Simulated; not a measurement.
# KLi6IrO6 at 2 levels of theory: results, times and hardware

The system is a crystal of composition KLi6IrO6. A run at the r²SCAN level (14 atoms, 7×7×7 k mesh) needed 60 s, on 1 thread of an Intel Xeon Platinum 8259CL (Cascade Lake). Every run below took under five minutes.

Cell: 14 atoms, space group R-3m, edges of 5.355 Å, angles of 101.4°, 10.22 Å³ per atom. Single points with forces, stress, populations and field gradients, run with an electronic-structure code. Settings: no spin polarisation. Each run used 1 thread of an Intel Xeon Platinum 8259CL (Cascade Lake).

| Method | Basis | k mesh | Gap (eV) | Pressure (GPa) | Largest force (eV/Å) | Wall time |
| --- | --- | --- | --- | --- | --- | --- |
| PBE | PAW, 420 eV | 6×6×6 | none | −1.6 | 0.119 | 25 s |
| r²SCAN | PAW, 500 eV | 7×7×7 | none | −5.3 | 0.323 | 60 s |

No cost ratio is given, since the runs differ in settings.

The r²SCAN run was launched with `dft run input.yaml --threads 1 --pin off --max-ram 2560MiB --backend cpu --events-out ev --progress --plain --runs-dir out`.

Each time is the wall time of a single run on a shared host, where other jobs can slow it. The times of the program are those of a development build of December 2026. The results hold for the settings shown, and need not be converged.
